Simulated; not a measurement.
# Timings for CHLiS: r²SCAN, CCSD(T) and more

CHLiS has 4 atoms, and is taken here as neutral and with spin multiplicity 1. A run at the CCSD(T)/def2-TZVPP level (106 basis functions) took 6.3 s, on 1 thread of an Arm Neoverse V1.

Neighbour distances include: C–S 1.67 Å, Li–S 2.14 Å, Li–C 2.28 Å, C–H 1.17 Å. Single points, run with an electronic-structure code. Each run used 1 thread of an Arm Neoverse V1.

| Method | Basis | Energy (hartree) | Correlation energy (hartree) | HOMO–LUMO gap (eV) | Dipole (D) | Wall time | Notes |
| --- | --- | --- | --- | --- | --- | --- | --- |
| PBE0 | def2-TZVPD (109 functions) | −444.16768 | – | 3.52 | 6.64 | 2.5 s | also forces |
| CCSD(T) | def2-TZVPP (106 functions) | −443.80115 | −0.41574 | – | – | 6.3 s | 6 frozen orbitals |

No ratio is drawn from the two times, since the runs differ in settings.

Another geometry was used too. Neighbour distances include: C–S 1.66 Å, Li–S 2.20 Å, Li–C 2.40 Å, C–H 1.17 Å. Single point, computed with an electronic-structure code. Settings: def2-SVP (46 functions); no search from other starts. r²SCAN-D4 took 1.4 s on 1 thread of an Arm Neoverse V1. Result: energy −444.12771 hartree.

The CCSD(T)/def2-TZVPP run was launched with `dft run input.yaml --threads 1 --pin off --max-ram 2610MiB --events-out events.jsonl --progress --plain --runs-dir runs`.

Each time is the wall time of a single run on a shared host, where other jobs can slow it. The times of the program are those of a development build of December 2026. Unless noted, its times include a search for a lower state from other starts. Results belong to these settings; their convergence is not shown here.
